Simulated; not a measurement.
# What PBEsol and PBE0 cost for Si2H4Se

Si2H4Se has 7 atoms, and is taken here with a charge of +1 and with spin multiplicity 2. A run at the PBE0/def2-TZVPD level (179 basis functions) took 85 s, on 1 thread of an Intel Xeon at 2.5 GHz (Skylake/Cascade Lake). Every run below took under five minutes.

Neighbour distances: Si–Se 2.32 Å, Si–Si 2.27 Å, Si–H 1.48 Å. Single point, run with an electronic-structure code. Settings: def2-TZVPD (179 functions); unrestricted. PBE0 took 85 s on 1 thread of an Intel Xeon at 2.5 GHz (Skylake/Cascade Lake). Result: energy −2982.12813 hartree.

Another geometry was used too. Neighbour distances: Si–Se 2.31 to 2.37 Å, Si–Si 2.23 Å, Si–H 1.44 to 1.55 Å. The geometry need not be a minimum. Single point with forces, computed with an electronic-structure code. Settings: aug-cc-pVDZ (126 functions); unrestricted; no search from other starts. PBEsol took 2.8 s on 2 threads of an Arm Neoverse V2. Result: energy −2979.24616 hartree.

The PBE0/def2-TZVPD run was launched with `dft run input.yaml --threads 1 --pin off --max-ram 2610MiB --events-out events.jsonl --progress --plain --runs-dir runs`.

Each time is the wall time of a single run on a host shared with other jobs, which makes it rough. The times of the program are those of a development build of December 2026. Unless noted, its times include a search for a lower state from other starts. The results hold for the settings shown, and need not be converged.
